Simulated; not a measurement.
How long does CCSD(T) take for Al2HOCl?

Al2HOCl has 5 atoms, and is taken here as neutral and with spin multiplicity 1. A run at the CCSD(T)/def2-TZVPP level (171 basis functions) finished in 21 s, on 2 threads of an Arm Neoverse V1. Every run below took under a minute.

Neighbour distances: Al–O 1.70 Å, Cl–H 1.28 Å. No bond of normal length joins HCl and Al2O, which come within 3.53 Å. Single points, run with an electronic-structure code. Settings: def2-TZVPP (171 functions). Each run used 2 threads of an Arm Neoverse V1.

Method     Energy (hartree)  Correlation energy (hartree)  HOMO–LUMO gap (eV)  Wall time  Notes
PBE-D4     −1020.50356       –                             –                   1.6 s
r²SCAN-D4  −1020.90709       –                             –                   3.8 s
B3LYP-D4   −1021.11172       –                             –                   2.2 s
PBE0-D4    −1020.57769       –                             4.99                2.5 s
ωB97M-V    −1020.97453       –                             –                   7.5 s
CCSD(T)    −1019.55338       −0.60968                      –                   21 s       16 frozen orbitals

At the same numerical settings on the same kind of machine, r²SCAN-D4 took about 2.3 times as long as PBE-D4, ωB97M-V about 4.6 times and CCSD(T) about 13 times.

The CCSD(T) run was launched with:
    dft run in.yaml --threads 2 --pin off --events-out ev --progress --plain --max-ram 4352MiB

Each time is the wall time of a single run on a shared host, where other jobs can slow it. The times of the program are those of a development build of December 2026. Unless noted, its times include a search for a lower state from other starts. Results belong to these settings; their convergence is not shown here.
